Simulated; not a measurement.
# Mo24SbHS47 at 3 levels of theory: results, times and hardware

The system is a supercell of composition Mo24SbHS47. A run at the HSE06 level (73 atoms, 1×1×1 shifted k mesh) took 51 s, on one NVIDIA H100 GPU and 4 threads of an AMD EPYC 7R13 (Zen 3), building on an earlier run.

Cell: 73 atoms, edges of 10.816, 10.816 and 12.083 Å, angles of 90°, 90° and 120°, 16.77 Å³ per atom. Single points with forces, run with an electronic-structure code. Settings: no spin polarisation. Each run used one NVIDIA H100 GPU and 4 threads of an AMD EPYC 7R13 (Zen 3).

| Method | Basis | k mesh | Gap (eV) | Largest force (eV/Å) | Wall time | Notes |
| --- | --- | --- | --- | --- | --- | --- |
| PBE | PAW (an earlier set), 420 eV | 2×2×2 shifted | 1.05 | 0.065 | 16 s | started from an earlier run; also populations and analysis of states |
| r²SCAN | PAW (an earlier set), 500 eV | 1×1×1 shifted | 1.61 | 0.267 | 9.9 s |  |
| HSE06 | PAW (an earlier set), 420 eV | 1×1×1 shifted | 2.07 | 0.605 | 51 s | started from an earlier run; also populations and analysis of states |

No ratio to PBE is drawn for r²SCAN or HSE06, since the runs differ in settings.

Each time is the wall time of a single run on a shared host, where other jobs can slow it. Other jobs may have used the GPU too. The times of the program are those of a development build of December 2026. Gaps lie between the cell's highest filled and lowest empty level on the k mesh. Results belong to these settings; their convergence is not shown here.
